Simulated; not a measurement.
# What HF and r²SCAN cost for B2SiH2OF

B2SiH2OF (SMILES B[B]O[Si]F) has 7 atoms, and is taken here as neutral and with spin multiplicity 2. A run at the r²SCAN-D4/def2-SVP level (84 basis functions) took 8.1 s, on 1 thread of an Arm Neoverse N1. Every run below took under ten seconds.

Neighbour distances include: Si–F 1.64 Å, Si–O 1.65 Å, B–O 1.26 Å, B–B 1.55 Å. Single points, computed with an electronic-structure code. Settings: unrestricted. Hardware for each run: 1 thread of an Arm Neoverse N1.

| Method | Basis | Energy (hartree) | Wall time | Notes |
| --- | --- | --- | --- | --- |
| r²SCAN-D4 | def2-SVP (84 functions) | −515.08628 | 8.1 s | no search from other starts |
| HF | STO-3G (31 functions) | −507.40145 | 0.71 s |  |

No cost ratio is given, since the runs differ in settings.

The r²SCAN-D4/def2-SVP run was launched with `dft run input.yaml --threads 1 --pin off --max-ram 2610MiB --events-out events.jsonl --progress --plain --runs-dir runs`.

Each time is the wall time of a single run on a shared host, where other jobs can slow it. The program was a development build of December 2026, and later builds may differ in speed. Unless noted, its times include a search for a lower state from other starts. Results belong to these settings; their convergence is not shown here.
